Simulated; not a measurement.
# What PBE and B2PLYP cost for C3H10O3

C3H10O3 (SMILES CC(O)CO.O) has 16 atoms, and is taken here as neutral and with spin multiplicity 1. A run at the B2PLYP/def2-TZVPP level took 8.4 s, on 8 threads of an Arm Neoverse N1. Every run below took under a minute.

Neighbour distances: C–O 1.40 to 1.43 Å, C–C 1.51 to 1.52 Å, O–H 0.96 to 0.97 Å, C–H 1.09 to 1.10 Å. No bond of normal length joins C3H8O2 and H2O, which come within 1.83 Å. Single points, computed with an electronic-structure code. Settings: def2-TZVPP. Hardware for each run: 8 threads of an Arm Neoverse N1.

| Method | Energy (hartree) | Wall time | Notes |
| --- | --- | --- | --- |
| LDA | −343.41619 | 1.9 s |  |
| PBE-D4 | −345.76619 | 3.0 s |  |
| r²SCAN-D4 | −345.97926 | 5.5 s |  |
| B3LYP-D4 | −346.19017 | 3.7 s |  |
| PBE0-D4 | −345.78509 | 3.6 s |  |
| ωB97M-V | −346.02300 | 11 s |  |
| B2PLYP | −345.90299 | 8.4 s | 6 frozen orbitals |

With matching settings and hardware, r²SCAN-D4 took about 1.8 times as long as PBE-D4, ωB97M-V about 3.6 times and B2PLYP about 2.8 times.

The B2PLYP run was launched with `dft run input.yaml --threads 8 --pin off --max-ram 22528MiB --backend cpu --events-out ev --progress --plain --runs-dir out`.

Times are wall-clock times, each measured once on a shared host, where other jobs can slow it. The program was a development build of December 2026, and later builds may differ in speed. Unless noted, its times include a search for a lower state from other starts. The results hold for the settings shown, and need not be converged.
